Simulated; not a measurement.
# Timings for Mg12HO12: r²SCAN and HSE06

The system is a supercell of composition Mg12HO12 with a charge of +1 per cell. A run at the HSE06 level (25 atoms, 1×1×1 shifted k mesh) needed 23 s, on one NVIDIA H100 GPU and 4 threads of an AMD EPYC 7R13 (Zen 3). Every run below took under a minute.

Cell: 25 atoms, edges of 5.960, 5.960 and 8.940 Å, angles of 60°, 8.98 Å³ per atom. Single points with forces, populations and analysis of states, run with an electronic-structure code. Settings: a 1×1×1 shifted k mesh; no spin polarisation; symmetry off.
- r²SCAN (plane waves to 500 eV with PAW): 6.3 s on 4 threads of an AMD EPYC 7R13 (Zen 3); gap 6.17 eV, largest force 0.764 eV/Å
- HSE06 (plane waves to 420 eV with PAW): 23 s on one NVIDIA H100 GPU and 4 threads of an AMD EPYC 7R13 (Zen 3); gap 7.26 eV, largest force 0.931 eV/Å

No cost ratio is given, since the runs differ in hardware and settings. The forces show that the atoms are well away from equilibrium.

The HSE06 run was launched with `dft run in.yaml --threads 4 --pin off --max-ram 61750MiB --runs-dir r --events-out ev --progress --plain --backend cuda --devices 0, --max-vram 37GiB`.

Each time is the wall time of a single run on a shared host, where other jobs can slow it. Other jobs may have used the GPU too. The times of the program are those of a development build of December 2026. Gaps lie between the cell's highest filled and lowest empty level on the k mesh. The 1×1×1 mesh is coarse, and a denser one would cost more. Results belong to these settings; their convergence is not shown here.
